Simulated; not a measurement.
# The cost of calculations on Ga27P26O

The system is a supercell of composition Ga27P26O with a charge of −1 per cell. A run at the HSE06 level (54 atoms, 1×1×1 shifted k mesh) finished in 57 s, on one NVIDIA H100 GPU and 4 threads of an AMD EPYC 7R13 (Zen 3). Every run below took under a minute.

Cell: 54 atoms, edges of 11.537 Å, angles of 60°, 20.11 Å³ per atom. Single points with forces, populations and analysis of states, computed with an electronic-structure code. Settings: a 1×1×1 shifted k mesh; no spin polarisation; symmetry off. Each run used one NVIDIA H100 GPU and 4 threads of an AMD EPYC 7R13 (Zen 3).
- r²SCAN (plane waves to 500 eV with PAW): 21 s; gap 1.43 eV, largest force 0.077 eV/Å
- HSE06 (plane waves to 420 eV with PAW): 57 s; gap 1.74 eV, largest force 0.094 eV/Å

No ratio is drawn from the two times, since the runs differ in settings. At one k point in this cell, the results of HSE06 may be off.

The HSE06 run was launched with `dft run in.yaml --threads 4 --pin off --max-ram 61750MiB --runs-dir r --events-out ev --progress --plain --backend cuda --devices 0, --max-vram 37GiB`.

Each time is the wall time of a single run on a shared host, where other jobs can slow it. Other jobs may have used the GPU too. The program was a development build of December 2026, and later builds may differ in speed. Gaps lie between the cell's highest filled and lowest empty level on the k mesh. The results hold for the settings shown, and need not be converged.
